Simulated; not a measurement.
# What HF and r²SCAN cost for GeSi2NH

GeSi2NH (SMILES [N]1=[Ge]2[Si][SiH]12) has 5 atoms, and is taken here as neutral and with spin multiplicity 1. A run at the r²SCAN-D4/def2-SVP level (87 basis functions) needed 1.2 s, on 2 threads of an Intel Xeon Platinum 8375C (Ice Lake). Every run below took under ten seconds.

Neighbour distances include: Ge–Si 2.63 to 2.82 Å, Ge–N 1.76 Å, Si–Si 2.25 Å, Si–N 1.70 Å. Single points, run with an electronic-structure code. Each one ran with 2 threads of an Intel Xeon Platinum 8375C (Ice Lake).

| Method | Basis | Energy (hartree) | HOMO–LUMO gap (eV) | Wall time | Notes |
| --- | --- | --- | --- | --- | --- |
| r²SCAN-D4 | def2-SVP (87 functions) | −2710.68717 | 1.26 | 1.2 s | no search from other starts |
| HF | STO-3G (42 functions) | −2677.10763 | – | 0.34 s |  |

No ratio is drawn from the two times, since the runs differ in settings.

The r²SCAN-D4/def2-SVP run was launched with `dft run input.yaml --threads 2 --pin off --max-ram 4350MiB --events-out events.jsonl --progress --plain --runs-dir runs`.

Each time is the wall time of a single run on a host shared with other jobs, which makes it rough. The program was a development build of December 2026, and later builds may differ in speed. Unless noted, its times include a search for a lower state from other starts. The results hold for the settings shown, and need not be converged.
